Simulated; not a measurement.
# Timings for Ca7TiN6: PBE and r²SCAN

The system is a periodic cell of composition Ca7TiN6. A run at the r²SCAN level (28 atoms, 5×5×5 k mesh) needed 3.5 min, on 2 threads of an Arm Neoverse V2.

Cell: 28 atoms, space group Ibam, edges of 9.178 Å, angles of 139.6°, 102.3° and 91.4°, 16.69 Å³ per atom. Single points with forces, stress, populations and field gradients, computed with an electronic-structure code. Settings: a 5×5×5 k mesh; no spin polarisation. Hardware for each run: 2 threads of an Arm Neoverse V2.

| Method | Basis | Gap (eV) | Pressure (GPa) | Largest force (eV/Å) | Wall time | Notes |
| --- | --- | --- | --- | --- | --- | --- |
| PBE | PAW, 420 eV | 1.28 | −0.4 | 0.065 | 1.8 min | also fields on a grid |
| r²SCAN | PAW, 500 eV | 1.65 | −1.9 | 0.197 | 3.5 min |  |

No ratio is drawn from the two times, since the runs differ in settings.

The r²SCAN run was launched with `dft run input.yaml --threads 2 --pin off --max-ram 5120MiB --backend cpu --events-out ev --progress --plain --runs-dir out`.

Each time is the wall time of a single run on a host shared with other jobs, which makes it rough. The times of the program are those of a development build of December 2026. Gaps are read on the k mesh, which can miss the band edges. The results hold for the settings shown, and need not be converged.
